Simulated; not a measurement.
# CH2CuN at 2 levels of theory: results, times and hardware

CH2CuN has 5 atoms, and is taken here as neutral and with spin multiplicity 1. A run at the r²SCAN-D4/def2-SVP level (69 basis functions) needed 0.88 s, on 2 threads of an Arm Neoverse V2. Every run below took under ten seconds.

Neighbour distances: C–N 1.16 Å, Cu–H 1.43 Å, N–H 1.00 Å. No bond of normal length joins CHN and CuH, which come within 2.38 Å. Single points, computed with an electronic-structure code. Each one ran with 2 threads of an Arm Neoverse V2.
- r²SCAN-D4 (def2-SVP, 69 functions; no search from other starts): 0.88 s; energy −1734.09308 hartree
- HF (STO-3G, 30 functions): 0.48 s; energy −1712.48734 hartree

No cost ratio is given, since the runs differ in settings.

The r²SCAN-D4/def2-SVP run was launched with `dft run input.yaml --threads 2 --pin off --max-ram 4350MiB --events-out events.jsonl --progress --plain --runs-dir runs`.

Times are wall-clock times, each measured once on a host shared with other jobs, which makes it rough. The program was a development build of December 2026, and later builds may differ in speed. Unless noted, its times include a search for a lower state from other starts. The results hold for the settings shown, and need not be converged.
